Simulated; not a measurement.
# HfCrAgS4 at 2 levels of theory: results, times and hardware

The system is a crystal of composition HfCrAgS4. A run at the r²SCAN level (14 atoms, 5×8×3 k mesh) needed 13 min, on 1 thread of an Arm Neoverse V2.

Cell: 14 atoms, space group P2/m, edges of 6.100, 3.611 and 12.931 Å, angles of 90°, 91.2° and 90°, 20.34 Å³ per atom. Single points with forces, stress, populations and field gradients, computed with an electronic-structure code. Settings: a 5×8×3 k mesh; spin-polarised. Hardware for each run: 1 thread of an Arm Neoverse V2.
- PBE (plane waves to 420 eV with PAW): 6.6 min; gap 0.60 eV, pressure −0.1 GPa, largest force 0.069 eV/Å, net moment 6.00 μB
- r²SCAN (plane waves to 500 eV with PAW; also fields on a grid): 13 min; gap 1.10 eV, pressure −0.7 GPa, largest force 0.227 eV/Å, net moment 6.00 μB

No cost ratio is given, since the runs differ in settings.

The r²SCAN run was launched with `dft run input.yaml --threads 1 --pin off --max-ram 3072MiB --backend cpu --events-out ev --progress --plain --runs-dir out`.

Each time is the wall time of a single run on a shared host, where other jobs can slow it. The program was a development build of December 2026, and later builds may differ in speed. With spin, its times can include a search for a lower state. Gaps are read on the k mesh, which can miss the band edges. Results belong to these settings; their convergence is not shown here.
